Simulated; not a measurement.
The cost of calculations on CH6OSi2

CH6OSi2 has 10 atoms, and is taken here with a charge of −1 and with spin multiplicity 2. A run at the B97/6-31G* level (76 basis functions) finished in 24 s, on 2 threads of an Arm Neoverse V1. Every run below took under a minute.

Neighbour distances: Si–C 1.94 Å, C–O 1.21 Å, Si–H 1.48 to 1.49 Å. Single points with forces, run with an electronic-structure code. Settings: unrestricted. Each one ran with 2 threads of an Arm Neoverse V1.

Method  Basis                  Energy (hartree)  Wall time  Notes
B97     6-31G* (76 functions)  −695.70160        24 s       no search from other starts
ωB97    6-31G (56 functions)   −695.64982        18 s

No ratio is drawn from the two times, since the runs differ in settings.

The B97/6-31G* run was launched with:
    dft run in.yaml --threads 2 --pin off --events-out ev --progress --plain --max-ram 4352MiB

Times are wall-clock times, each measured once on a host shared with other jobs, which makes it rough. The program was a development build of December 2026, and later builds may differ in speed. Unless noted, its times include a search for a lower state from other starts. Results belong to these settings; their convergence is not shown here.
